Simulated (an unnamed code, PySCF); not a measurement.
# What M06-2X cost for SiHS

SiHS has 3 atoms, and is taken here with a charge of +1 and with spin multiplicity 1. A run at the M06-2X/def2-TZVP level (80 basis functions) needed 2.9 s in PySCF, on 1 thread of an Intel Xeon at 2.7 GHz.

Neighbour distances at the start: Si–S 1.95 Å, S–H 1.38 Å. Geometry optimisation, computed with the unnamed code. Settings: def2-SVP (41 functions); unrestricted r²SCAN. Result: energy −687.66852 hartree.

Another geometry was used too. Neighbour distances: Si–S 2.10 Å, S–H 1.35 Å. Single point, run with PySCF 2.14.0 (with in-house routines). Settings: def2-TZVP (80 functions); density fitting. M06-2X took 2.9 s on 1 thread of an Intel Xeon at 2.7 GHz. Result: energy −687.94974 hartree, HOMO–LUMO gap 6.95 eV.

The r²SCAN/def2-SVP run was launched with `dft run input.yaml --threads 1 --pin off --max-ram 2048MiB --backend cpu --events-out ev --progress --plain --runs-dir out`.

Each time is the wall time of a single run on a host shared with other jobs, which makes it rough. The unnamed code was a development build of December 2026. The results hold for the settings shown, and need not be converged.
